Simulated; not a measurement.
The cost of calculations on CuAs

The system is a crystal of composition CuAs. A run at the r²SCAN level (8 atoms, 10×10×4 k mesh) finished in 2.5 min, on 1 thread of an Arm Neoverse V1. Every run below took under ten minutes.

Cell: 8 atoms, space group P6_3/mmc, edges of 3.937, 3.937 and 10.105 Å, angles of 90°, 90° and 120°, 16.95 Å³ per atom. Single points with forces and stress, run with an electronic-structure code. Settings: a 10×10×4 k mesh; no spin polarisation. Each one ran with 1 thread of an Arm Neoverse V1.

Method  Basis        Gap (eV)  Pressure (GPa)  Largest force (eV/Å)  Wall time  Notes
PBE     PAW, 420 eV  none      0.0             0.000                 5.7 min    also bands on a path, DOS, Bader charges, populations and fields on a grid
r²SCAN  PAW, 500 eV  none      −3.0            0.345                 2.5 min

No cost ratio is given, since the runs differ in settings.

The r²SCAN run was launched with:
    dft run input.yaml --threads 1 --pin off --max-ram 2560MiB --backend cpu --events-out ev --progress --plain --runs-dir out

Each time is the wall time of a single run on a host shared with other jobs, which makes it rough. The program was a development build of December 2026, and later builds may differ in speed. Results belong to these settings; their convergence is not shown here.
